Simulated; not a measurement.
# POBr3: results and run times by method

The system is a crystal of composition POBr3. A run at the HSE06 level (20 atoms, 4×2×4 k mesh) needed 13 min, on 6 threads of an AMD EPYC 9R45 (Zen 5).

Cell: 20 atoms, space group Pnma, edges of 9.510, 10.027 and 6.271 Å, angles of 90°, 29.90 Å³ per atom. Single points with forces, stress, DOS, Bader charges, populations and fields on a grid, computed with an electronic-structure code. Settings: no spin polarisation. Each one ran with 6 threads of an AMD EPYC 9R45 (Zen 5).
- r²SCAN (plane waves to 500 eV with PAW (an earlier set); 4×4×6 mesh; also bands on a path): 70 s; gap 3.57 eV, pressure 0.0 GPa, largest force 0.007 eV/Å
- HSE06 (plane waves to 420 eV with PAW (an earlier set); 4×2×4 mesh; also bands on a path): 13 min; gap 4.44 eV, pressure −0.1 GPa, largest force 0.343 eV/Å
- PBE0 (plane waves to 420 eV with PAW (an earlier set); 4×2×4 mesh): 3.5 min; gap 5.18 eV, pressure −0.2 GPa, largest force 0.367 eV/Å

No ratio to r²SCAN is drawn for HSE06 or PBE0, since the runs differ in settings.

Starting cell: 20 atoms, space group Pnma, edges of 9.467, 9.938 and 6.192 Å, angles of 90°, 29.13 Å³ per atom. Relaxation of cell and atoms, run with an electronic-structure code. Settings: plane waves to 500 eV with PAW (an earlier set); a 4×4×4 k mesh; no spin polarisation. r²SCAN took 91 s on 6 threads of an AMD EPYC 9R45 (Zen 5). Result: relaxed volume 29.90 Å³/atom, gap 3.58 eV.

The HSE06 run was launched with `dft run input.yaml --threads 6 --pin off --max-ram 14336MiB --backend cpu --events-out ev --progress --plain --runs-dir out`.

Each time is the wall time of a single run on a host shared with other jobs, which makes it rough. The program was a development build of December 2026, and later builds may differ in speed. Gaps are read on the k mesh, which can miss the band edges. Results belong to these settings; their convergence is not shown here.
